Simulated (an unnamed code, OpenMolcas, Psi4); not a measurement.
# How long does CCSD(T) take for InHOCl2?

InHOCl2 has 5 atoms, and is taken here with a charge of +1 and with spin multiplicity 2. A run at the CCSD(T)/def2-SVP level (81 basis functions) finished in 41 s in the unnamed code, on 1 thread of an Arm Neoverse V1.

Neighbour distances: In–Cl 2.27 to 2.35 Å, In–O 2.15 Å, O–H 0.98 Å. Single points, computed with the unnamed code. Settings: def2-SVP (81 functions); unrestricted; core potential. Each run used 1 thread of an Arm Neoverse V1.

| Method | Energy (hartree) | Correlation energy (hartree) | Wall time | Notes |
| --- | --- | --- | --- | --- |
| BLYP | −1185.68094 | – | 9.0 s |  |
| PBE | −1185.28706 | – | 7.8 s |  |
| r²SCAN | −1185.71449 | – | 21 s |  |
| HF | −1183.07309 | – | 8.1 s |  |
| B3LYP | −1185.82440 | – | 7.5 s |  |
| PBE0-D4 | −1185.35448 | – | 9.0 s |  |
| ωB97M-V | −1185.61342 | – | 49 s |  |
| B2PLYP | −1185.09970 | – | 20 s | 15 frozen orbitals |
| MP2 | −1183.55807 | −0.48498 | 7.2 s | 15 frozen orbitals |
| RPA@PBE | −1183.84371 | −0.85399 | 14 s | 15 frozen orbitals |
| CCSD(T) | −1183.61703 | −0.54394 | 41 s | 15 frozen orbitals |

No ratio to PBE is drawn for the higher levels, because of different settings or searches for a lower state. MP2 gives 89 % of the correlation energy of CCSD(T).

Another geometry was used too. Neighbour distances: In–Cl 2.29 to 2.31 Å, In–O 1.96 Å, O–H 0.96 Å. Single points, run with Psi4 1.11. Settings: def2-SVP (81 functions); unrestricted; core potential.

| Method | Energy (hartree) | Correlation energy (hartree) | Hardware | Notes |
| --- | --- | --- | --- | --- |
| r²SCAN | −1185.69659 | – | 1 thread, Intel Xeon 6975P-C (Granite Rapids) | also forces |
| HF | −1183.01564 | – | 1 thread, Intel Xeon 6975P-C (Granite Rapids) |  |
| B3LYP | −1185.80114 | – | 1 thread, Intel Xeon 6975P-C (Granite Rapids) |  |
| DSD-PBEP86 | −1184.41654 | – | 1 thread, Intel Xeon 6975P-C (Granite Rapids) | 15 frozen orbitals; density fitting for correlation |
| MP3 | −1183.55248 | −0.53684 | 1 thread, Intel Xeon 6975P-C (Granite Rapids) | 15 frozen orbitals |
| CCSD(T) | −1183.58028 | −0.56463 | 1 thread, Intel Xeon Platinum 8175M (Skylake) | 15 frozen orbitals |

The T1 diagnostic reaches 0.053, so coupled cluster is less dependable here than usual.

The geometry is the same as just above. Single points, run with OpenMolcas 26.06. Settings: def2-SVP (81 functions); core potential. Hardware for each run: 1 thread of an AMD EPYC 7R43 (Zen 3).

| Method | Energy (hartree) | Notes |
| --- | --- | --- |
| PBE | −1185.27346 | unrestricted |
| r²SCAN | −1185.69509 | unrestricted |
| HF | −1183.04732 | unrestricted |
| PBE0 | −1185.32435 | unrestricted |
| CCSD(T) | −1183.58148 | 15 frozen orbitals; restricted open-shell |

The CCSD(T) (unnamed code) run was launched with `dft run molecule.yaml --threads 1 --pin off --max-ram 3480MiB --events-out events.jsonl --progress --plain --runs-dir runs`.

Each time is the wall time of a single run on a shared host, where other jobs can slow it. The unnamed code was a development build of December 2026, and later builds may differ in speed. Unless noted, its times include a search for a lower state from other starts. The results hold for the settings shown, and need not be converged.
